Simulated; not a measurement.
# The cost of calculations on C6H12O

C6H12O (SMILES CC1CCCC1O) has 19 atoms, and is taken here as neutral and with spin multiplicity 1. A run at the CCSD(T)/def2-SVP level (158 basis functions) took 2.1 min, on 2 threads of an Arm Neoverse V1. Every run below took under five minutes.

Neighbour distances: C–O 1.42 Å, C–C 1.52 to 1.55 Å, O–H 0.97 Å, C–H 1.10 to 1.11 Å. Single points, run with an electronic-structure code. Each one ran with 2 threads of an Arm Neoverse V1.

| Method | Basis | Energy (hartree) | Correlation energy (hartree) | Wall time | Notes |
| --- | --- | --- | --- | --- | --- |
| MP2 | def2-TZVPP (385 functions) | −310.44927 | −1.27761 | 28 s | 7 frozen orbitals |
| CCSD(T) | def2-SVP (158 functions) | −309.97710 | −1.14916 | 2.1 min | 7 frozen orbitals |

No cost ratio is given, since the runs differ in settings.

Another geometry was used too. Neighbour distances: C–O 1.41 Å, C–C 1.52 to 1.55 Å, O–H 0.96 Å, C–H 1.09 to 1.10 Å. Single point, run with an electronic-structure code. Settings: def2-SVP (158 functions); no search from other starts. r²SCAN-D4 took 5.7 s on 2 threads of an Arm Neoverse V1. Result: energy −310.67077 hartree, HOMO–LUMO gap 7.42 eV.

The CCSD(T)/def2-SVP run was launched with `dft run input.yaml --threads 2 --pin off --max-ram 5220MiB --events-out events.jsonl --progress --plain --runs-dir runs`.

Times are wall-clock times, each measured once on a host shared with other jobs, which makes it rough. The program was a development build of December 2026, and later builds may differ in speed. Unless noted, its times include a search for a lower state from other starts. Results belong to these settings; their convergence is not shown here.
